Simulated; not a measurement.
# Timings for C2H6BFO: r²SCANh and B3LYP

C2H6BFO has 11 atoms, and is taken here with a charge of +1 and with spin multiplicity 2. A run at the B3LYP-D3(BJ)/ANO-RCC-VTZP level (234 basis functions) took 25 s, on 4 threads of an Intel Xeon Platinum 8581C (Emerald Rapids). Every run below took under a minute.

Neighbour distances include: C–F 1.39 Å, C–O 1.38 to 1.42 Å, B–C 1.58 Å, C–H 1.09 to 1.10 Å. Single points with forces, computed with an electronic-structure code. Each one ran with 4 threads of an Intel Xeon Platinum 8581C (Emerald Rapids).

| Method | Basis | Energy (hartree) | Wall time | Notes |
| --- | --- | --- | --- | --- |
| B3LYP-D3(BJ) | ANO-RCC-VTZP (234 functions) | −279.61577 | 25 s | unrestricted |
| r²SCANh-D4 | def2-mTZVPP (135 functions) | −279.23424 | 26 s | restricted open-shell |

No cost ratio is given, since the runs differ in settings.

The B3LYP-D3(BJ)/ANO-RCC-VTZP run was launched with `dft run in.yaml --threads 4 --pin off --events-out ev --progress --plain --max-ram 10444MiB`.

Times are wall-clock times, each measured once on a host shared with other jobs, which makes it rough. The program was a development build of December 2026, and later builds may differ in speed. Unless noted, its times include a search for a lower state from other starts. The results hold for the settings shown, and need not be converged.
